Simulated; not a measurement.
# Pd2H2 at 9 levels of theory: results, times and hardware

Pd2H2 has 4 atoms, and is taken here as neutral and with spin multiplicity 1. A run at the CCSD(T)/def2-TZVPP level (140 basis functions) finished in 43 s, on 4 threads of an Arm Neoverse V1, building on an earlier run. Every run below took under a minute.

Neighbour distances: Pd–Pd 2.64 Å, Pd–H 1.66 Å. Single points, run with an electronic-structure code. Settings: core potential; started from an earlier run. Hardware for each run: 4 threads of an Arm Neoverse V1.

| Method | Basis | Energy (hartree) | Correlation energy (hartree) | HOMO–LUMO gap (eV) | Wall time | Notes |
| --- | --- | --- | --- | --- | --- | --- |
| PBE-D4 | def2-TZVP (92 functions) | −257.06808 | – | 1.90 | 0.70 s | no search from other starts |
| r²SCAN-D4 | def2-TZVP (92 functions) | −257.10738 | – | 2.32 | 1.7 s | no search from other starts |
| HSE06-D4 | def2-TZVP (92 functions) | −256.99240 | – | 3.43 | 0.95 s | no search from other starts |
| PBE0-D4 | def2-TZVP (92 functions) | −256.99407 | – | 4.19 | 1.1 s |  |
| ωB97M-V | def2-TZVP (92 functions) | −256.84208 | – | 8.00 | 3.3 s | no search from other starts |
| PBE-QIDH | def2-TZVP (92 functions) | −256.73524 | – | – | 1.5 s | no frozen orbitals; no search from other starts |
| MP2 | def2-TZVP (92 functions) | −256.26132 | −1.07393 | – | 0.55 s | no frozen orbitals; no search from other starts |
| RPA@PBE | def2-TZVP (92 functions) | −256.51731 | −1.37414 | – | 1.4 s | no frozen orbitals; no search from other starts |
| CCSD(T) | def2-TZVPD (98 functions) | −256.21358 | −1.02577 | – | 13 s | no frozen orbitals; no search from other starts |
| CCSD(T) | def2-TZVPP (140 functions) | −256.59109 | −1.40072 | – | 43 s | no frozen orbitals; no search from other starts |

No ratio to PBE-D4/def2-TZVP is drawn for the higher levels, because of different settings or a start from an earlier run.

The CCSD(T)/def2-TZVPP run was launched with `dft run in.yaml --threads 4 --pin off --events-out ev --progress --plain --max-ram 3916MiB`.

Each time is the wall time of a single run on a host shared with other jobs, which makes it rough. The times of the program are those of a development build of December 2026. Unless noted, its times include a search for a lower state from other starts. Results belong to these settings; their convergence is not shown here.
